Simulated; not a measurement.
# The cost of calculations on C4H7I

C4H7I (SMILES IC1CCC1) has 12 atoms, and is taken here as neutral and with spin multiplicity 1. A run at the CCSD(T)/def2-TZVPP level (272 basis functions) needed 4.9 min, on 4 threads of an AMD EPYC. Every run below took under ten minutes.

Neighbour distances: C–I 2.15 Å, C–C 1.54 Å, C–H 1.09 Å. Single points, computed with an electronic-structure code. Settings: core potential. Hardware for each run: 4 threads of an AMD EPYC.

| Method | Basis | Energy (hartree) | Correlation energy (hartree) | HOMO–LUMO gap (eV) | Dipole (D) | Wall time | Notes |
| --- | --- | --- | --- | --- | --- | --- | --- |
| PBE-D4 | def2-TZVPP (272 functions) | −454.15628 | – | 4.36 | 2.14 | 20 s | also forces |
| r²SCAN-D4 | def2-TZVPP (272 functions) | −454.39561 | – | 4.84 | 2.28 | 24 s | also forces |
| PBE0-D4 | def2-TZVPP (272 functions) | −454.20761 | – | 6.42 | – | 20 s |  |
| ωB97M-V | def2-TZVPP (272 functions) | −454.27611 | – | 10.54 | 2.14 | 49 s | also forces |
| ωB97X-V | def2-TZVPP (272 functions) | −454.32467 | – | 10.81 | – | 29 s |  |
| B2PLYP | def2-TZVPP (272 functions) | −454.05813 | – | – | – | 49 s | 8 frozen orbitals |
| MP2 | def2-QZVPP (520 functions) | −453.63545 | −1.39581 | – | – | 77 s | 8 frozen orbitals |
| CCSD(T) | def2-TZVPP (272 functions) | −453.46086 | −1.22944 | – | – | 4.9 min | 8 frozen orbitals |

At the same numerical settings on the same kind of machine, ωB97M-V/def2-TZVPP took about 2.0 times as long as r²SCAN-D4/def2-TZVPP. No ratio to r²SCAN-D4/def2-TZVPP is drawn for the other higher levels, since the runs differ in settings.

The CCSD(T)/def2-TZVPP run was launched with `dft run in.yaml --threads 4 --pin off --events-out ev --progress --plain --max-ram 10444MiB`.

Each time is the wall time of a single run on a shared host, where other jobs can slow it. The program was a development build of December 2026, and later builds may differ in speed. Unless noted, its times include a search for a lower state from other starts. Results belong to these settings; their convergence is not shown here.
